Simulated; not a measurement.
# How long does HSE06 take for Hf32BiO63?

The system is a supercell of composition Hf32BiO63. A run at the HSE06 level (96 atoms, 1×1×1 shifted k mesh) needed 1.8 min, on one NVIDIA GB200 GPU and 8 threads of an Arm Neoverse V2. Every run below took under five minutes.

Cell: 96 atoms, edges of 10.192, 10.353 and 10.541 Å, angles of 90°, 99.6° and 90°, 11.42 Å³ per atom. Single point with forces, populations and analysis of states, computed with an electronic-structure code. Settings: plane waves to 420 eV with PAW; a 1×1×1 shifted k mesh; spin-polarised; symmetry off. HSE06 took 1.8 min on one NVIDIA GB200 GPU and 8 threads of an Arm Neoverse V2. Result: gap 1.55 eV, largest force 0.427 eV/Å, net moment 1.00 μB.

Starting cell: 96 atoms, edges of 10.192, 10.353 and 10.541 Å, angles of 90°, 99.6° and 90°, 11.42 Å³ per atom. Its atoms' positions may differ from those above. Relaxation of the atoms, run with an electronic-structure code. Further output: populations. Settings: plane waves to 420 eV with PAW; a 1×1×1 shifted k mesh; spin-polarised; symmetry off. PBEsol took 18 s on one NVIDIA GB200 GPU and 8 threads of an Arm Neoverse V2. Result: gap 0.51 eV, net moment 1.00 μB.

The HSE06 run was launched with `dft run in.yaml --threads 8 --pin off --max-ram 118750MiB --runs-dir r --events-out ev --progress --plain --backend cuda --devices 0, --max-vram 170GiB`.

Times are wall-clock times, each measured once on a host shared with other jobs, which makes it rough. Other jobs may have used the GPU too. The program was a development build of December 2026, and later builds may differ in speed. With spin, its times can include a search for a lower state. Gaps lie between the cell's highest filled and lowest empty level on the k mesh. Results belong to these settings; their convergence is not shown here.
